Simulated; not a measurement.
# Timings for CH6GeOSSi: r²SCAN, CCSD(T) and more

CH6GeOSSi (SMILES O=C[SiH](S)[GeH3]) has 11 atoms, and is taken here as neutral and with spin multiplicity 1. A run at the CCSD(T)/def2-SVP level (126 basis functions) needed 14 s, on 2 threads of an Intel Xeon 6975P-C (Granite Rapids).

Neighbour distances include: Ge–Si 2.40 Å, Si–S 2.17 Å, Si–C 1.95 Å, C–O 1.21 Å. Single points, run with an electronic-structure code. Each run used 2 threads of an Intel Xeon 6975P-C (Granite Rapids).

| Method | Basis | Energy (hartree) | Correlation energy (hartree) | Wall time | Notes |
| --- | --- | --- | --- | --- | --- |
| MP2 | def2-TZVPP (278 functions) | −2879.07563 | −0.94470 | 9.6 s | 21 frozen orbitals |
| CCSD(T) | def2-SVP (126 functions) | −2878.33441 | −0.84721 | 14 s | 21 frozen orbitals |

No cost ratio is given, since the runs differ in settings.

Another geometry was used too. Neighbour distances include: Ge–Si 2.33 Å, Si–S 2.15 Å, Si–C 1.92 Å, C–O 1.21 Å. Single point, run with an electronic-structure code. Settings: def2-SVP (126 functions); no search from other starts. r²SCAN-D4 took 2.0 s on 2 threads of an Intel Xeon 6975P-C (Granite Rapids). Result: energy −2880.93819 hartree, HOMO–LUMO gap 3.19 eV.

The CCSD(T)/def2-SVP run was launched with `dft run input.yaml --threads 2 --pin off --max-ram 5220MiB --events-out events.jsonl --progress --plain --runs-dir runs`.

Each time is the wall time of a single run on a shared host, where other jobs can slow it. The times of the program are those of a development build of December 2026. Unless noted, its times include a search for a lower state from other starts. The results hold for the settings shown, and need not be converged.
